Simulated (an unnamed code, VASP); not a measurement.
# SrAuO2 at 2 levels of theory: results, times and hardware

The system is a crystal of composition SrAuO2. A relaxation of cell and atoms at the r²SCAN+rVV10 level (8 atoms, 8×8×8 k mesh) needed 68 s in the unnamed code, on 4 threads of an Arm Neoverse V2.

Starting cell: 8 atoms, space group I-42d, edges of 7.103 Å, angles of 141.6°, 141.6° and 55.4°, 17.16 Å³ per atom. Relaxation of cell and atoms, run with the unnamed code. Settings: plane waves to 500 eV with PAW; an 8×8×8 k mesh; no spin polarisation. r²SCAN+rVV10 took 68 s on 4 threads of an Arm Neoverse V2. Result: relaxed volume 17.21 Å³/atom, no gap.

The cell is the same as at the start above. Single point with forces and stress, computed with VASP 6.6.1. Settings: plane waves to 600 eV with PAW (Au, O, Sr_sv); a 6×6×6 k mesh; no spin polarisation; PBEsol. Result: no gap, pressure 0.3 GPa, largest force 0.042 eV/Å.

The r²SCAN+rVV10 run was launched with `dft run input.yaml --threads 4 --pin off --max-ram 4608MiB --backend cpu --events-out ev --progress --plain --runs-dir out`.

Each time is the wall time of a single run on a shared host, where other jobs can slow it. The unnamed code was a development build of December 2026, and later builds may differ in speed. Results belong to these settings; their convergence is not shown here.
